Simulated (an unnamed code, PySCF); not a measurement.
# The cost of calculations on CH11NSi3

CH11NSi3 (SMILES C[SiH2][SiH2][SiH2]N) has 16 atoms, and is taken here as neutral and with spin multiplicity 1. A run at the CCSD(T)/def2-SVP level (137 basis functions) took 25 s in the unnamed code, on 2 threads of an Arm Neoverse V2.

Neighbour distances include: Si–Si 2.35 Å, Si–N 1.75 Å, Si–C 1.89 Å, Si–H 1.50 to 1.51 Å. Single points, run with the unnamed code. Hardware for each run: 2 threads of an Arm Neoverse V2.
- MP2 (def2-TZVPP, 342 functions; 17 frozen orbitals): 15 s; energy −966.39946 hartree, correlation energy −0.77713 hartree
- CCSD(T) (def2-SVP, 137 functions; 17 frozen orbitals): 25 s; energy −965.92863 hartree, correlation energy −0.72752 hartree

No ratio is drawn from the two times, since the runs differ in settings.

Another geometry was used too. Neighbour distances include: Si–Si 2.31 to 2.32 Å, Si–N 1.73 Å, Si–C 1.90 Å, Si–H 1.47 to 1.48 Å. NMR calculation with field gradients, computed with PySCF 2.14.0 (with in-house routines). Settings: pcSseg-1 (161 functions); density fitting; PBE0. Result: mean C shielding 194.0 ppm, mean H shielding 29.42 ppm, HOMO–LUMO gap 6.99 eV.

Neighbour distances include: Si–Si 2.31 to 2.32 Å, Si–N 1.73 Å, Si–C 1.90 Å, Si–H 1.47 to 1.48 Å. Single point, run with the unnamed code. Settings: def2-SVP (137 functions); no search from other starts. r²SCAN-D4 took 3.3 s on 2 threads of an Arm Neoverse V2. Result: energy −967.48993 hartree, HOMO–LUMO gap 5.30 eV.

The CCSD(T)/def2-SVP run was launched with `dft run input.yaml --threads 2 --pin off --max-ram 5220MiB --events-out events.jsonl --progress --plain --runs-dir runs`.

Each time is the wall time of a single run on a host shared with other jobs, which makes it rough. The times of the unnamed code are those of a development build of December 2026. Unless noted, its times include a search for a lower state from other starts. Results belong to these settings; their convergence is not shown here.
